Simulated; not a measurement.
# How long does CCSD(T) take for C2H6MgSn?

C2H6MgSn has 10 atoms, and is taken here as neutral and with spin multiplicity 1. A run at the CCSD(T)/def2-SVP level (102 basis functions) took 20 s, on 2 threads of an Intel Xeon at 2.7 GHz.

Neighbour distances include: Mg–Sn 2.89 Å, Sn–C 2.26 Å, C–C 1.53 Å, Sn–H 1.82 Å. Single points, computed with an electronic-structure code. Settings: core potential. Each run used 2 threads of an Intel Xeon at 2.7 GHz.
- PBE0 (def2-TZVPD, 219 functions; also forces): 11 s; energy −494.00153 hartree, HOMO–LUMO gap 3.12 eV, dipole 2.81 D
- MP2 (def2-TZVPP, 228 functions; 7 frozen orbitals): 17 s; energy −493.05884 hartree, correlation energy −0.88298 hartree
- CCSD(T) (def2-SVP, 102 functions; 7 frozen orbitals): 20 s; energy −492.51757 hartree, correlation energy −0.50700 hartree

No ratio to PBE0/def2-TZVPD is drawn for MP2/def2-TZVPP or CCSD(T)/def2-SVP, since the runs differ in settings.

Another geometry was used too. Neighbour distances include: Mg–Sn 2.53 Å, Sn–C 2.27 Å, C–C 1.52 Å, Sn–H 1.81 Å. Single point, run with an electronic-structure code. Settings: def2-SVP (102 functions); no search from other starts; core potential. r²SCAN-D4 took 1.8 s on 2 threads of an Intel Xeon at 2.7 GHz. Result: energy −494.02528 hartree.

The CCSD(T)/def2-SVP run was launched with `dft run input.yaml --threads 2 --pin off --max-ram 4350MiB --events-out events.jsonl --progress --plain --runs-dir runs`.

Times are wall-clock times, each measured once on a shared host, where other jobs can slow it. The times of the program are those of a development build of December 2026. Unless noted, its times include a search for a lower state from other starts. The results hold for the settings shown, and need not be converged.
